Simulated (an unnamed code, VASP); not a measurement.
# Timings for K3B6O10Br: HSE06 and more

The system is a crystal of composition K3B6O10Br. A run at the HSE06 level (20 atoms, 2×2×2 k mesh) finished in 2.0 min in the unnamed code, on 6 threads of an Intel Xeon Platinum 8488C (Sapphire Rapids).

Cell: 20 atoms, space group R3m, edges of 6.542 Å, angles of 101.2°, 13.07 Å³ per atom. Single points with forces, stress, DOS, Bader charges, populations and fields on a grid, computed with the unnamed code. Settings: no spin polarisation. Each run used 6 threads of an Intel Xeon Platinum 8488C (Sapphire Rapids).
- r²SCAN (plane waves to 500 eV with PAW (an earlier set); 6×6×6 mesh; also bands on a path): 98 s; gap 5.94 eV, pressure 0.0 GPa, largest force 0.006 eV/Å
- HSE06 (plane waves to 420 eV with PAW (an earlier set); 2×2×2 mesh; also bands on a path): 2.0 min; gap 6.65 eV, pressure −0.2 GPa, largest force 0.155 eV/Å
- PBE0 (plane waves to 420 eV with PAW (an earlier set); 2×2×2 mesh): 70 s; gap 7.40 eV, pressure −0.2 GPa, largest force 0.155 eV/Å

No ratio to r²SCAN is drawn for HSE06 or PBE0, since the runs differ in settings.

Another cell: 20 atoms, space group R3m, edges of 6.551 Å, angles of 101.2°, 13.12 Å³ per atom. Single points with forces and stress, run with VASP 6.6.1. Settings: no spin polarisation.
- PBE (plane waves to 600 eV with PAW (B, Br, K_sv, O); 3×3×3 mesh; also fields on a grid): gap 5.32 eV, pressure 2.1 GPa, largest force 0.059 eV/Å
- r²SCAN (plane waves to 520 eV with PAW (B, Br, K_sv, O); 4×4×4 mesh; also field gradients): gap 5.90 eV, pressure −0.8 GPa, largest force 0.264 eV/Å

Starting cell: 20 atoms, space group R3m, edges of 6.551 Å, angles of 101.2°, 13.12 Å³ per atom. Relaxation of cell and atoms, run with the unnamed code. Settings: plane waves to 500 eV with PAW (an earlier set); a 4×4×4 k mesh; no spin polarisation. r²SCAN took 60 s on 6 threads of an Intel Xeon Platinum 8488C (Sapphire Rapids). Result: relaxed volume 13.07 Å³/atom, gap 5.94 eV.

The HSE06 run was launched with `dft run input.yaml --threads 6 --pin off --max-ram 14336MiB --backend cpu --events-out ev --progress --plain --runs-dir out`.

Each time is the wall time of a single run on a shared host, where other jobs can slow it. The unnamed code was a development build of December 2026, and later builds may differ in speed. Gaps are read on the k mesh, which can miss the band edges. The results hold for the settings shown, and need not be converged.
